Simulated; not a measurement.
# What PBE and PBE0 cost for CH8SiSn

CH8SiSn has 11 atoms, and is taken here with a charge of +1 and with spin multiplicity 2. A run at the PBE0-D4/def2-TZVP level (166 basis functions) finished in 15 s, on 4 threads of an Intel Xeon at 2.5 GHz, building on an earlier run. Every run below took under a minute.

Neighbour distances include: Sn–Si 2.57 Å, Sn–C 2.16 Å, Sn–H 1.72 Å, Si–H 1.49 to 1.50 Å. Single points, run with an electronic-structure code. Settings: def2-TZVP (166 functions); unrestricted; no search from other starts; core potential; started from an earlier run. Each one ran with 4 threads of an Intel Xeon at 2.5 GHz.

| Method | Energy (hartree) | Wall time |
| --- | --- | --- |
| PBE-D4 | −546.14751 | 9.1 s |
| r²SCAN-D4 | −546.38985 | 15 s |
| PBE0-D4 | −546.19489 | 15 s |

No ratio to PBE-D4 is drawn for r²SCAN-D4 or PBE0-D4, because of a start from an earlier run.

The PBE0-D4 run was launched with `dft run in.yaml --threads 4 --pin off --events-out ev --progress --plain --max-ram 3916MiB`.

Times are wall-clock times, each measured once on a host shared with other jobs, which makes it rough. The program was a development build of December 2026, and later builds may differ in speed. Results belong to these settings; their convergence is not shown here.
